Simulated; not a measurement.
# GaGeNH2F2: results and run times by method

GaGeNH2F2 has 7 atoms, and is taken here as neutral and with spin multiplicity 1. A run at the CCSD(T)/def2-SVP level (116 basis functions) needed 19 s, on 2 threads of an Intel Xeon Platinum 8259CL (Cascade Lake).

Neighbour distances include: Ga–Ge 2.94 Å, Ge–F 1.94 Å, Ga–F 1.77 to 2.03 Å, Ge–N 1.79 Å. Single points, computed with an electronic-structure code. Hardware for each run: 2 threads of an Intel Xeon Platinum 8259CL (Cascade Lake).

| Method | Basis | Energy (hartree) | Correlation energy (hartree) | HOMO–LUMO gap (eV) | Dipole (D) | Wall time | Notes |
| --- | --- | --- | --- | --- | --- | --- | --- |
| PBE0 | def2-TZVPD (243 functions) | −4256.97592 | – | 5.92 | 4.33 | 13 s | also forces |
| MP2 | def2-TZVPP (217 functions) | −4254.52244 | −1.16937 | – | – | 8.4 s | 21 frozen orbitals |
| CCSD(T) | def2-SVP (116 functions) | −4253.51005 | −0.99055 | – | – | 19 s | 21 frozen orbitals |

No ratio to PBE0/def2-TZVPD is drawn for MP2/def2-TZVPP or CCSD(T)/def2-SVP, since the runs differ in settings.

Another geometry was used too. Neighbour distances include: Ga–Ge 2.97 Å, Ge–F 2.06 Å, Ga–F 1.74 to 2.09 Å, Ge–N 1.76 Å. Single point, computed with an electronic-structure code. Settings: def2-SVP (116 functions); no search from other starts. r²SCAN-D4 took 2.2 s on 2 threads of an Intel Xeon Platinum 8259CL (Cascade Lake). Result: energy −4256.79097 hartree, HOMO–LUMO gap 4.35 eV.

The CCSD(T)/def2-SVP run was launched with `dft run input.yaml --threads 2 --pin off --max-ram 4350MiB --events-out events.jsonl --progress --plain --runs-dir runs`.

Times are wall-clock times, each measured once on a host shared with other jobs, which makes it rough. The times of the program are those of a development build of December 2026. Unless noted, its times include a search for a lower state from other starts. The results hold for the settings shown, and need not be converged.
